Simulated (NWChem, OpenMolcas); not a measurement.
# The cost of calculations on CH5BClNO

CH5BClNO (SMILES NB(Cl)CO) has 10 atoms, and is taken here as neutral and with spin multiplicity 3, which need not be its ground state. A run at the CCSD(T)/6-31G* level (84 basis functions) needed 2.1 min in OpenMolcas, on 1 thread of an AMD EPYC 7R43 (Zen 3).

Neighbour distances include: B–Cl 1.78 Å, C–O 1.41 Å, B–N 1.39 Å, B–C 1.58 Å. Single points, run with OpenMolcas 26.06. Settings: 6-31G* (84 functions). Hardware for each run: 1 thread of an AMD EPYC 7R43 (Zen 3).

| Method | Energy (hartree) | Dipole (D) | Wall time | Notes |
| --- | --- | --- | --- | --- |
| BLYP | −655.89726 | 2.82 | 1.8 min | unrestricted |
| PBE | −655.54850 | 2.87 | 2.4 min | unrestricted |
| TPSS | −656.02535 | 3.09 | 2.3 min | unrestricted |
| r²SCAN | −655.83531 | 3.26 | 1.9 min | unrestricted |
| HF | −654.10338 | 8.21 | 12 s | unrestricted |
| B3LYP | −655.98192 | 3.33 | 79 s | unrestricted |
| M06-2X | −655.84169 | 3.40 | 2.2 min | unrestricted |
| PBE0 | −655.58882 | 3.58 | 75 s | unrestricted |
| CCSD(T) | −654.81085 | – | 2.1 min | 9 frozen orbitals; restricted open-shell |

At the same numerical settings on the same kind of machine, r²SCAN took about 0.82 times as long as PBE, and PBE0 about 0.53 times. A ratio under one can come from fewer iterations or a quieter host. No ratio to PBE is drawn for CCSD(T), since the runs differ in settings.

The geometry is the same as above. Single points, run with NWChem 7.3.0. Settings: 6-31G* (84 functions); unrestricted. Hardware for each run: 1 thread of an Intel Xeon Platinum 8259CL (Cascade Lake).

| Method | Energy (hartree) | Correlation energy (hartree) | Dipole (D) | Notes |
| --- | --- | --- | --- | --- |
| SVWN5 | −652.84674 | – | – |  |
| B3LYP | −655.98192 | – | 3.33 |  |
| MP2 | −654.71403 | −0.64652 | – | 9 frozen orbitals |

The CCSD(T) run was launched with `pymolcas test.input > test.log`.

Each time is the wall time of a single run on a host shared with other jobs, which makes it rough. Results belong to these settings; their convergence is not shown here.
